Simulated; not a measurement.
# GeHCl2: results and run times by method

GeHCl2 has 4 atoms, and is taken here with a charge of +1 and with spin multiplicity 3, which need not be its ground state. A run at the B2PLYP/cc-pVDZ level (68 basis functions) needed 27 s, on 1 thread of an AMD EPYC 7R13 (Zen 3).

Neighbour distances: Ge–Cl 2.15 Å, Ge–H 1.55 Å. Single points, computed with an electronic-structure code. Settings: cc-pVDZ (68 functions); unrestricted. Hardware for each run: 1 thread of an AMD EPYC 7R13 (Zen 3).

| Method | Energy (hartree) | Wall time | Notes |
| --- | --- | --- | --- |
| BLYP | −2997.67255 | 16 s |  |
| PBE | −2996.92646 | 17 s |  |
| r²SCAN | −2997.54014 | 40 s | also forces |
| HF | −2994.58116 | 9.0 s |  |
| B3LYP | −2997.68245 | 21 s |  |
| PBE0 | −2997.04199 | 15 s | also forces |
| ωB97M-V | −2997.43334 | 61 s | also forces |
| B2PLYP | −2996.89040 | 27 s | 24 frozen orbitals |

No ratio to PBE is drawn for the higher levels, because of different settings or searches for a lower state.

The B2PLYP run was launched with `dft run in.yaml --threads 1 --pin off --events-out ev --progress --plain --max-ram 2560MiB --backend cpu`.

Times are wall-clock times, each measured once on a host shared with other jobs, which makes it rough. The times of the program are those of a development build of December 2026. Unless noted, its times include a search for a lower state from other starts. The results hold for the settings shown, and need not be converged.
